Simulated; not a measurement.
# Ga2H6O6 at 10 levels of theory: results, times and hardware

Ga2H6O6 has 14 atoms, and is taken here as neutral and with spin multiplicity 1. A run at the CCSD(T)/def2-TZVP level (294 basis functions) finished in 3.6 min, on 8 threads of an Intel Xeon 6975P-C (Granite Rapids). Every run below took under five minutes.

Neighbour distances: Ga–Ga 2.95 Å, Ga–O 1.78 to 1.94 Å, O–H 0.96 Å. Single points, computed with an electronic-structure code. Each one ran with 8 threads of an Intel Xeon 6975P-C (Granite Rapids).

| Method | Basis | Energy (hartree) | Wall time | Notes |
| --- | --- | --- | --- | --- |
| LDA | def2-TZVPP | −4295.85910 | 1.5 s | also forces |
| PBE-D4 | def2-TZVPP | −4304.08267 | 2.1 s | also forces |
| B97M-V | def2-TZVPP | −4304.25005 | 5.9 s | also forces |
| r²SCAN-D4 | def2-TZVPP | −4304.90804 | 3.8 s | also forces |
| B3LYP-D4 | def2-TZVPP | −4305.25246 | 4.6 s | also forces |
| PBE0-D4 | def2-TZVPP | −4304.15736 | 4.8 s | also forces |
| ωB97M-V | def2-TZVPP | −4304.80383 | 9.2 s | also forces |
| PBE-QIDH | def2-TZVPP | −4303.43414 | 6.4 s |  |
| MP2 | def2-TZVPP | −4301.56445 | 5.9 s |  |
| CCSD(T) | def2-TZVP (294 functions) | −4301.59743 | 3.6 min |  |

At the same numerical settings on the same kind of machine, r²SCAN-D4/def2-TZVPP took about 1.8 times as long as PBE-D4/def2-TZVPP, and ωB97M-V/def2-TZVPP about 4.4 times. No ratio to PBE-D4/def2-TZVPP is drawn for PBE-QIDH/def2-TZVPP, MP2/def2-TZVPP or CCSD(T)/def2-TZVP, since the runs differ in settings.

The CCSD(T)/def2-TZVP run was launched with `dft run input.yaml --threads 8 --pin off --max-ram 18432MiB --backend cpu --events-out ev --progress --plain --runs-dir out`.

Times are wall-clock times, each measured once on a host shared with other jobs, which makes it rough. The times of the program are those of a development build of December 2026. Unless noted, its times include a search for a lower state from other starts. The results hold for the settings shown, and need not be converged.
